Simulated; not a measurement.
# How long does HSE06 take for Ag2InGaS4?

The system is a periodic cell of composition Ag2InGaS4. A run at the HSE06 level (64 atoms, 1×1×1 k mesh) needed 26 s, on one NVIDIA GB200 GPU and 8 threads of an Arm Neoverse V2.

Cell: 64 atoms, space group P1, edges of 11.450, 11.454 and 10.903 Å, angles of 90°, 22.34 Å³ per atom. Single points with forces, populations and analysis of states, run with an electronic-structure code. Settings: a 1×1×1 k mesh; no spin polarisation. Each one ran with one NVIDIA GB200 GPU and 8 threads of an Arm Neoverse V2.

| Method | Basis | Gap (eV) | Largest force (eV/Å) | Wall time |
| --- | --- | --- | --- | --- |
| r²SCAN | PAW, 500 eV | 1.08 | 0.488 | 4.1 s |
| HSE06 | PAW, 420 eV | 1.76 | 0.548 | 26 s |

No ratio is drawn from the two times, since the runs differ in settings.

The HSE06 run was launched with `dft run in.yaml --threads 8 --pin off --max-ram 118750MiB --runs-dir r --events-out ev --progress --plain --backend cuda --devices 0, --max-vram 170GiB`.

Times are wall-clock times, each measured once on a shared host, where other jobs can slow it. Other jobs may have used the GPU too. The program was a development build of December 2026, and later builds may differ in speed. Gaps are read on the k mesh, which can miss the band edges. The results hold for the settings shown, and need not be converged.
